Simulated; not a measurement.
# What HF and r²SCAN cost for C4H10AlN

C4H10AlN (SMILES C=C[CH](N)[AlH][CH3]) has 16 atoms, and is taken here as neutral and with spin multiplicity 1. A run at the r²SCAN-D4/def2-SVP level (138 basis functions) finished in 1.7 s, on 2 threads of an Intel Xeon 6975P-C (Granite Rapids). Every run below took under ten seconds.

Neighbour distances include: Al–C 1.99 to 2.06 Å, C–N 1.47 Å, C–C 1.33 to 1.48 Å, Al–H 1.55 Å. Single points, run with an electronic-structure code. Each run used 2 threads of an Intel Xeon 6975P-C (Granite Rapids).
- r²SCAN-D4 (def2-SVP, 138 functions; no search from other starts): 1.7 s; energy −455.17789 hartree, HOMO–LUMO gap 2.66 eV
- HF (STO-3G, 44 functions): 0.18 s; energy −448.14142 hartree

No ratio is drawn from the two times, since the runs differ in settings.

The r²SCAN-D4/def2-SVP run was launched with `dft run input.yaml --threads 2 --pin off --max-ram 5220MiB --events-out events.jsonl --progress --plain --runs-dir runs`.

Each time is the wall time of a single run on a shared host, where other jobs can slow it. The program was a development build of December 2026, and later builds may differ in speed. Unless noted, its times include a search for a lower state from other starts. Results belong to these settings; their convergence is not shown here.
